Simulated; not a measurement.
# How long does CCSD(T) take for C3H4ClN3?

C3H4ClN3 (SMILES Cc1[nH]nnc1Cl) has 11 atoms, and is taken here as neutral and with spin multiplicity 1. A run at the CCSD(T)/def2-SVP level (122 basis functions) took 43 s, on 2 threads of an Intel Xeon at 2.5 GHz (Skylake/Cascade Lake). Every run below took under a minute.

Neighbour distances include: C–Cl 1.71 Å, N–N 1.29 to 1.33 Å, C–N 1.35 Å, C–C 1.38 to 1.48 Å. Single points, run with an electronic-structure code. Hardware for each run: 2 threads of an Intel Xeon at 2.5 GHz (Skylake/Cascade Lake).
- MP2 (def2-TZVPP, 284 functions; 11 frozen orbitals): 32 s; energy −740.12162 hartree, correlation energy −1.28072 hartree
- CCSD(T) (def2-SVP, 122 functions; 11 frozen orbitals): 43 s; energy −739.46341 hartree, correlation energy −1.10312 hartree

No cost ratio is given, since the runs differ in settings.

Another geometry was used too. Neighbour distances include: C–Cl 1.70 Å, N–N 1.28 to 1.33 Å, C–N 1.35 Å, C–C 1.39 to 1.48 Å. Single point, run with an electronic-structure code. Settings: def2-SVP (122 functions); no search from other starts. r²SCAN-D4 took 2.4 s on 2 threads of an Intel Xeon at 2.7 GHz. Result: energy −740.60812 hartree.

The CCSD(T)/def2-SVP run was launched with `dft run input.yaml --threads 2 --pin off --max-ram 5220MiB --events-out events.jsonl --progress --plain --runs-dir runs`.

Each time is the wall time of a single run on a shared host, where other jobs can slow it. The times of the program are those of a development build of December 2026. Unless noted, its times include a search for a lower state from other starts. The results hold for the settings shown, and need not be converged.
